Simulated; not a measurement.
# Cs2H3: results and run times by method

Cs2H3 has 5 atoms, and is taken here with a charge of −1 and with spin multiplicity 5, which need not be its ground state. A run at the CCSD(T)/def2-TZVPPD level (129 basis functions) needed 12 s, on 4 threads of an AMD EPYC 9R45 (Zen 5), building on an earlier run. Every run below took under a minute.

Neighbour distances: H–H 0.76 Å. No bond of normal length joins Cs, Cs, H2 and H, which come within 2.79 Å. Single points, run with an electronic-structure code. Settings: unrestricted; no search from other starts; core potential; started from an earlier run. Each run used 4 threads of an AMD EPYC 9R45 (Zen 5).

| Method | Basis | Energy (hartree) | Correlation energy (hartree) | Wall time | Notes |
| --- | --- | --- | --- | --- | --- |
| PBE-D4 | def2-TZVPD (91 functions) | −42.01805 | – | 0.90 s |  |
| r²SCAN-D4 | def2-TZVPD (91 functions) | −41.98870 | – | 2.5 s |  |
| CAM-B3LYP-D4 | def2-TZVPD (91 functions) | −41.93772 | – | 1.2 s |  |
| LC-ωPBE | def2-TZVPD (91 functions) | −42.01041 | – | 1.7 s |  |
| ωB97M-V | def2-TZVPD (91 functions) | −41.78306 | – | 7.0 s |  |
| PBE-QIDH | def2-TZVPD (91 functions) | −41.83339 | – | 1.2 s | no frozen orbitals |
| MP2 | def2-TZVPD (91 functions) | −41.58002 | −0.24108 | 0.30 s | no frozen orbitals |
| RPA@PBE | def2-TZVPD (91 functions) | −41.77017 | −0.44343 | 1.0 s | no frozen orbitals |
| CCSD(T) | def2-TZVPPD (129 functions) | −41.70396 | −0.36459 | 12 s | no frozen orbitals |

No ratio to PBE-D4/def2-TZVPD is drawn for the higher levels, because of different settings or a start from an earlier run. The highest filled level lies above zero in at least one run, where the extra charge is then held only by the finite basis.

The CCSD(T)/def2-TZVPPD run was launched with `dft run in.yaml --threads 4 --pin off --events-out ev --progress --plain --max-ram 3916MiB`.

Each time is the wall time of a single run on a shared host, where other jobs can slow it. The program was a development build of December 2026, and later builds may differ in speed. The results hold for the settings shown, and need not be converged.
